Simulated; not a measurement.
# WS4: results and run times by method

WS4 has 5 atoms, and is taken here as neutral and with spin multiplicity 5, which need not be its ground state. A run at the MP2/def2-TZVP level (188 basis functions) finished in 5.5 s, on 4 threads of an AMD EPYC 7R43 (Zen 3), building on an earlier run. Every run below took under a minute.

Neighbour distances: W–S 2.23 to 2.48 Å, S–S 2.05 Å. Single points, computed with an electronic-structure code. Settings: def2-TZVP (188 functions); unrestricted; no search from other starts; core potential; started from an earlier run. Hardware for each run: 4 threads of an AMD EPYC 7R43 (Zen 3).
- PBE-D4: 5.5 s; energy −1659.35696 hartree
- r²SCAN-D4: 11 s; energy −1659.91008 hartree
- HF: 14 s; energy −1656.62488 hartree
- PBE0-D4: 12 s; energy −1659.41008 hartree
- ωB97M-V: 56 s; energy −1659.77680 hartree
- MP2 (20 frozen orbitals): 5.5 s; energy −1657.61889 hartree, correlation energy −0.99400 hartree

No ratio to PBE-D4 is drawn for the higher levels, because of a start from an earlier run. ⟨S²⟩ of the unrestricted determinant reaches 6.29, against 6.00 for a pure spin state.

The MP2 run was launched with `dft run in.yaml --threads 4 --pin off --events-out ev --progress --plain --max-ram 4787MiB`.

Each time is the wall time of a single run on a shared host, where other jobs can slow it. The program was a development build of December 2026, and later builds may differ in speed. The results hold for the settings shown, and need not be converged.
